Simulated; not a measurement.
Timings for EuAgAs: PBE, r²SCAN and more

The system is a crystal of composition EuAgAs. A relaxation of cell and atoms at the r²SCAN level (6 atoms, 9×9×4 k mesh) took 78 s, on 8 threads of an Arm Neoverse V1. Every run below took under five minutes.

Starting cell: 6 atoms, space group P6_3/mmc, edges of 4.531, 4.531 and 8.134 Å, angles of 90°, 90° and 120°, 24.10 Å³ per atom. Relaxations of cell and atoms, run with an electronic-structure code. Further output: populations and fields on a grid. Settings: a 9×9×4 k mesh; spin-polarised.

Method  Basis        Relaxed volume (Å³/atom)  Gap (eV)  Net moment (μB)  Wall time  Hardware
PBE     PAW, 420 eV  23.91                     none      13.99            15 s       8 threads, AMD EPYC 9R45 (Zen 5)
PBEsol  PAW, 420 eV  22.35                     none      13.99            75 s       8 threads, AMD EPYC 7R43 (Zen 3)
r²SCAN  PAW, 500 eV  23.67                     none      14.00            78 s       8 threads, Arm Neoverse V1

No ratio to PBE is drawn for r²SCAN, since the runs differ in hardware and settings.

The r²SCAN run was launched with:
    dft run input.yaml --threads 8 --pin off --max-ram 14336MiB --backend cpu --events-out ev --progress --plain --runs-dir out

Each time is the wall time of a single run on a shared host, where other jobs can slow it. The times of the program are those of a development build of December 2026. Some runs may not have reached the lowest state. Results belong to these settings; their convergence is not shown here.
